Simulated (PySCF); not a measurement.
# C2H14F2O6Si5 at 2 levels of theory: results, times and hardware

C2H14F2O6Si5 (SMILES CO[SiH](O[SiH3])O[SiH](O[SiH3])O[Si](F)(F)OC) has 29 atoms, and is taken here as neutral and with spin multiplicity 1. A run at the B3LYP/def2-SVP level (300 basis functions) finished in 44 s in PySCF, on 1 thread of an AMD EPYC 9R45 (Zen 5).

Neighbour distances include: Si–F 1.59 to 1.60 Å, Si–O 1.58 to 1.63 Å, C–O 1.40 to 1.41 Å, Si–H 1.44 to 1.47 Å. NMR calculation with field gradients, computed with PySCF 2.14.0 (with in-house routines). Settings: 6-31G* (258 functions); density fitting. mPW1PW91 took 83 s on 1 thread of an AMD EPYC 9R45 (Zen 5). Result: mean C shielding 145.5 ppm, mean H shielding 27.71 ppm, HOMO–LUMO gap 8.66 eV.

The geometry is the same as above. Single point, computed with PySCF 2.14.0 (with in-house routines). Settings: def2-SVP (300 functions); density fitting. B3LYP took 44 s on 1 thread of an AMD EPYC 9R45 (Zen 5). Result: energy −2182.74126 hartree, HOMO–LUMO gap 8.25 eV, dipole 3.32 D.

Each time is the wall time of a single run on a shared host, where other jobs can slow it. The results hold for the settings shown, and need not be converged.
